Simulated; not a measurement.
# What r²SCAN and PBE0 cost for C2H3BZn

C2H3BZn (SMILES BC#[C][ZnH]) has 7 atoms, and is taken here as neutral and with spin multiplicity 3, which need not be its ground state. A run at the PBE0/def2-TZVPD level (189 basis functions) needed 37 s, on 2 threads of an Arm Neoverse N1. Every run below took under a minute.

Neighbour distances include: Zn–C 1.90 Å, C–C 1.23 Å, B–C 1.50 Å, Zn–H 1.53 Å. Single point, computed with an electronic-structure code. Settings: def2-TZVPD (189 functions); unrestricted. PBE0 took 37 s on 2 threads of an Arm Neoverse N1. Result: energy −1881.70827 hartree.

Another geometry was used too. Neighbour distances include: Zn–C 1.93 Å, C–C 1.22 Å, B–C 1.50 Å, Zn–H 1.50 Å. Single point, run with an electronic-structure code. Settings: def2-SVP (88 functions); unrestricted; no search from other starts. r²SCAN-D4 took 4.8 s on 2 threads of an Arm Neoverse N1. Result: energy −1881.64058 hartree.

The PBE0/def2-TZVPD run was launched with `dft run input.yaml --threads 2 --pin off --max-ram 4350MiB --events-out events.jsonl --progress --plain --runs-dir runs`.

Each time is the wall time of a single run on a shared host, where other jobs can slow it. The program was a development build of December 2026, and later builds may differ in speed. Unless noted, its times include a search for a lower state from other starts. The results hold for the settings shown, and need not be converged.
